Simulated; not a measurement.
# Timings for C2H7AlGe: LDA, CCSD(T) and more

C2H7AlGe (SMILES [CH3][GeH]1[CH2][AlH]1) has 11 atoms, and is taken here as neutral and with spin multiplicity 1. A run at the CCSD(T)/def2-TZVPP level (250 basis functions) needed 71 s, on 4 threads of an Intel Xeon Platinum 8375C (Ice Lake).

Neighbour distances include: Al–Ge 2.37 Å, Ge–C 1.96 to 2.04 Å, Al–C 1.94 Å, Ge–H 1.54 Å. Single points, run with an electronic-structure code. Hardware for each run: 4 threads of an Intel Xeon Platinum 8375C (Ice Lake).

| Method | Basis | Energy (hartree) | Correlation energy (hartree) | HOMO–LUMO gap (eV) | Dipole (D) | Wall time | Notes |
| --- | --- | --- | --- | --- | --- | --- | --- |
| LDA | def2-TZVPP (250 functions) | −2394.86054 | – | 2.31 | – | 1.2 s |  |
| revPBE-D4 | def2-TZVPP (250 functions) | −2399.63205 | – | 2.48 | – | 1.7 s |  |
| B97M-V | def2-TZVPP (250 functions) | −2399.40633 | – | 2.74 | – | 6.5 s |  |
| r²SCAN-D4 | def2-TZVPP (250 functions) | −2399.76104 | – | 2.85 | 0.66 | 3.8 s | also forces |
| HSE06-D4 | def2-TZVPP (250 functions) | −2399.36470 | – | 3.36 | – | 2.7 s |  |
| LC-ωPBE | def2-TZVPP (250 functions) | −2399.43619 | – | 8.54 | – | 2.5 s |  |
| PBE0-D4 | def2-TZVPP (250 functions) | −2399.37591 | – | 4.12 | – | 2.5 s |  |
| B2PLYP | def2-TZVPP (250 functions) | −2399.27862 | – | – | – | 4.7 s | 16 frozen orbitals |
| MP2 | def2-QZVPP (483 functions) | −2398.10659 | −0.97816 | – | – | 19 s | 16 frozen orbitals |
| RPA@PBE | def2-TZVPP (250 functions) | −2398.17533 | −1.15877 | – | – | 4.1 s | 16 frozen orbitals |
| CCSD(T) | def2-TZVPP (250 functions) | −2397.83202 | −0.75559 | – | – | 71 s | 16 frozen orbitals |

With matching settings and hardware, B2PLYP/def2-TZVPP took about 3.9 times as long as LDA/def2-TZVPP, RPA@PBE/def2-TZVPP about 3.4 times and CCSD(T)/def2-TZVPP about 59 times. No ratio to LDA/def2-TZVPP is drawn for r²SCAN-D4/def2-TZVPP or MP2/def2-QZVPP, since the runs differ in settings.

The CCSD(T)/def2-TZVPP run was launched with `dft run in.yaml --threads 4 --pin off --events-out ev --progress --plain --max-ram 10444MiB`.

Times are wall-clock times, each measured once on a shared host, where other jobs can slow it. The program was a development build of December 2026, and later builds may differ in speed. Unless noted, its times include a search for a lower state from other starts. Results belong to these settings; their convergence is not shown here.
